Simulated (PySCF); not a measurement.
# What ωB97X and PBE0 cost for C2H6NO

C2H6NO (SMILES CC([NH-])O) has 10 atoms, and is taken here with a charge of −1 and with spin multiplicity 1. An NMR calculation at the PBE0/pcSseg-1 level (98 basis functions) took 4.3 s in PySCF, on 1 thread of an Arm Neoverse V1.

Neighbour distances include: C–O 1.51 Å, C–N 1.38 Å, C–C 1.53 Å, O–H 0.97 Å. NMR calculation, run with PySCF 2.14.0 (with in-house routines). Settings: pcSseg-1 (98 functions); density fitting. PBE0 took 4.3 s on 1 thread of an Arm Neoverse V1. Result: mean C shielding 120.1 ppm, mean H shielding 30.54 ppm, HOMO–LUMO gap 5.37 eV.

The geometry is the same as above. Single point, run with PySCF 2.14.0 (with in-house routines). Settings: ma-def2-TZVP (176 functions); density fitting. ωB97X-D3(BJ) took 5.3 s on 1 thread of an Arm Neoverse V1. Result: energy −209.93549 hartree, HOMO–LUMO gap 6.63 eV.

Each time is the wall time of a single run on a host shared with other jobs, which makes it rough. The results hold for the settings shown, and need not be converged.
